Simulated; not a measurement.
# Timings for C2H6F2Ge: PBE, CCSD(T) and more

C2H6F2Ge (SMILES FC[CH2][GeH2][F]) has 11 atoms, and is taken here as neutral and with spin multiplicity 1. A run at the CCSD(T)/def2-TZVPP level (256 basis functions) finished in 5.7 min, on 4 threads of an Arm Neoverse V1. Every run below took under ten minutes.

Neighbour distances include: Ge–F 1.75 Å, Ge–C 1.95 Å, C–F 1.39 Å, C–C 1.51 Å. Single points, computed with an electronic-structure code. Each one ran with 4 threads of an Arm Neoverse V1.

| Method | Basis | Energy (hartree) | Correlation energy (hartree) | HOMO–LUMO gap (eV) | Dipole (D) | Wall time | Notes |
| --- | --- | --- | --- | --- | --- | --- | --- |
| PBE-D4 | def2-TZVPP (256 functions) | −2356.05116 | – | 6.80 | 2.00 | 2.9 s | also forces |
| r²SCAN-D4 | def2-TZVPP (256 functions) | −2356.52548 | – | 7.50 | 2.09 | 6.0 s | also forces |
| PBE0-D4 | def2-TZVPP (256 functions) | −2356.11904 | – | 9.18 | – | 3.7 s |  |
| ωB97M-V | def2-TZVPP (256 functions) | −2356.45056 | – | 13.24 | 2.18 | 14 s | also forces |
| ωB97X-V | def2-TZVPP (256 functions) | −2356.38740 | – | 13.62 | – | 9.0 s |  |
| B2PLYP | def2-TZVPP (256 functions) | −2356.11516 | – | – | – | 6.5 s | 13 frozen orbitals |
| MP2 | def2-QZVPP (497 functions) | −2355.12120 | −1.43768 | – | – | 39 s | 13 frozen orbitals |
| CCSD(T) | def2-TZVPP (256 functions) | −2354.79714 | −1.16879 | – | – | 5.7 min | 13 frozen orbitals |

With matching settings and hardware, r²SCAN-D4/def2-TZVPP took about 2.1 times as long as PBE-D4/def2-TZVPP, and ωB97M-V/def2-TZVPP about 4.6 times. No ratio to PBE-D4/def2-TZVPP is drawn for the other higher levels, since the runs differ in settings.

The CCSD(T)/def2-TZVPP run was launched with `dft run in.yaml --threads 4 --pin off --events-out ev --progress --plain --max-ram 10444MiB`.

Each time is the wall time of a single run on a shared host, where other jobs can slow it. The program was a development build of December 2026, and later builds may differ in speed. Unless noted, its times include a search for a lower state from other starts. Results belong to these settings; their convergence is not shown here.
